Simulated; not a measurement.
The cost of calculations on TiSiN4H12O4

TiSiN4H12O4 has 22 atoms, and is taken here as neutral and with spin multiplicity 1. A run at the CCSD(T)/def2-TZVP level (384 basis functions) took 33 s, on one NVIDIA H100 GPU and 4 threads of an AMD EPYC 7R13 (Zen 3). Every run below took under a minute.

Neighbour distances include: Ti–O 2.26 Å, Ti–N 1.84 to 2.05 Å, Si–O 1.63 to 1.66 Å, Ti–H 2.26 Å. The geometry comes from a search for a transition state. Single points, run with an electronic-structure code. Each one ran with one NVIDIA H100 GPU and 4 threads of an AMD EPYC 7R13 (Zen 3).

Method     Basis                      Energy (hartree)  Dipole (D)  Wall time  Notes
LDA        def2-TZVPP                 −1659.57779       2.76        7.2 s      also forces
PBE-D4     def2-TZVPP                 −1665.78280       2.65        6.6 s      also forces
B97M-V     def2-TZVPP                 −1666.28777       2.51        8.8 s      also forces
r²SCAN-D4  def2-TZVPP                 −1666.40601       2.68        4.7 s      also forces
B3LYP-D4   def2-TZVPP                 −1666.78358       2.65        4.8 s      also forces
PBE0-D4    def2-TZVPP                 −1665.81569       2.65        3.1 s      also forces
ωB97M-V    def2-TZVPP                 −1666.44591       2.58        6.3 s      also forces
PBE-QIDH   def2-TZVPP                 −1665.53720       –           5.1 s
MP2        def2-TZVPP                 −1664.57757       –           7.8 s
CCSD(T)    def2-TZVP (384 functions)  −1664.61113       –           33 s

No ratio to PBE-D4/def2-TZVPP is drawn for the higher levels, because of different settings or a GPU on a shared host.

Times are wall-clock times, each measured once on a shared host, where other jobs can slow it. Other jobs may have used the GPU too. The program was a development build of December 2026, and later builds may differ in speed. Unless noted, its times include a search for a lower state from other starts. Results belong to these settings; their convergence is not shown here.
